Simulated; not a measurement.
# Timings for Cd16Si17P32: PBEsol and HSE06

The system is a supercell of composition Cd16Si17P32 with a charge of +1 per cell. A run at the HSE06 level (65 atoms, 1×1×1 shifted k mesh) finished in 38 s, on one NVIDIA GB200 GPU and 8 threads of an Arm Neoverse V2. Every run below took under a minute.

Cell: 65 atoms, edges of 11.289, 11.289 and 10.501 Å, angles of 90°, 20.59 Å³ per atom. Single point with forces, populations and analysis of states, run with an electronic-structure code. Settings: plane waves to 420 eV with PAW; a 1×1×1 shifted k mesh; spin-polarised; symmetry off. HSE06 took 38 s on one NVIDIA GB200 GPU and 8 threads of an Arm Neoverse V2. Result: largest force 0.266 eV/Å.

At one k point in this cell, the results of HSE06 may be off.

Starting cell: 65 atoms, edges of 11.289, 11.289 and 10.501 Å, angles of 90°, 20.59 Å³ per atom. Its atoms' positions may differ from those above. Relaxation of the atoms, computed with an electronic-structure code. Further output: populations. Settings: plane waves to 420 eV with PAW; a 1×1×1 shifted k mesh; spin-polarised; symmetry off. PBEsol took 15 s on one NVIDIA GB200 GPU and 8 threads of an Arm Neoverse V2. Result: gap 0.22 eV, net moment 1.00 μB.

The HSE06 run was launched with `dft run in.yaml --threads 8 --pin off --max-ram 118750MiB --runs-dir r --events-out ev --progress --plain --backend cuda --devices 0, --max-vram 170GiB`.

Each time is the wall time of a single run on a host shared with other jobs, which makes it rough. Other jobs may have used the GPU too. The times of the program are those of a development build of December 2026. With spin, its times can include a search for a lower state. Gaps lie between the cell's highest filled and lowest empty level on the k mesh. The results hold for the settings shown, and need not be converged.
